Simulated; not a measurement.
# The cost of calculations on C4H5ClF2Si

C4H5ClF2Si (SMILES CC#C[Si](F)(F)CCl) has 13 atoms, and is taken here as neutral and with spin multiplicity 1. A run at the CCSD(T)/def2-SVP level (145 basis functions) finished in 33 s, on 4 threads of an Arm Neoverse V1. Every run below took under a minute.

Neighbour distances include: C–Cl 1.81 Å, Si–F 1.62 Å, Si–C 1.80 to 1.87 Å, C–C 1.22 to 1.45 Å. Single points, run with an electronic-structure code. Each run used 4 threads of an Arm Neoverse V1.
- PBE0 (def2-SVPD, 217 functions; also forces): 6.9 s; energy −1103.77586 hartree, HOMO–LUMO gap 7.70 eV, dipole 3.19 D
- MP2 (def2-TZVPP, 340 functions; 16 frozen orbitals): 13 s; energy −1103.41937 hartree, correlation energy −1.43829 hartree
- CCSD(T) (def2-SVP, 145 functions; 16 frozen orbitals): 33 s; energy −1102.48095 hartree, correlation energy −1.20312 hartree

No ratio to PBE0/def2-SVPD is drawn for MP2/def2-TZVPP or CCSD(T)/def2-SVP, since the runs differ in settings.

Another geometry was used too. Neighbour distances include: C–Cl 1.79 Å, Si–F 1.60 Å, Si–C 1.83 to 1.90 Å, C–C 1.21 to 1.44 Å. Single point, run with an electronic-structure code. Settings: def2-SVP (145 functions); no search from other starts. r²SCAN-D4 took 2.2 s on 4 threads of an Arm Neoverse V1. Result: energy −1104.16049 hartree.

The CCSD(T)/def2-SVP run was launched with `dft run input.yaml --threads 4 --pin off --max-ram 7830MiB --events-out events.jsonl --progress --plain --runs-dir runs`.

Each time is the wall time of a single run on a shared host, where other jobs can slow it. The times of the program are those of a development build of December 2026. Unless noted, its times include a search for a lower state from other starts. The results hold for the settings shown, and need not be converged.
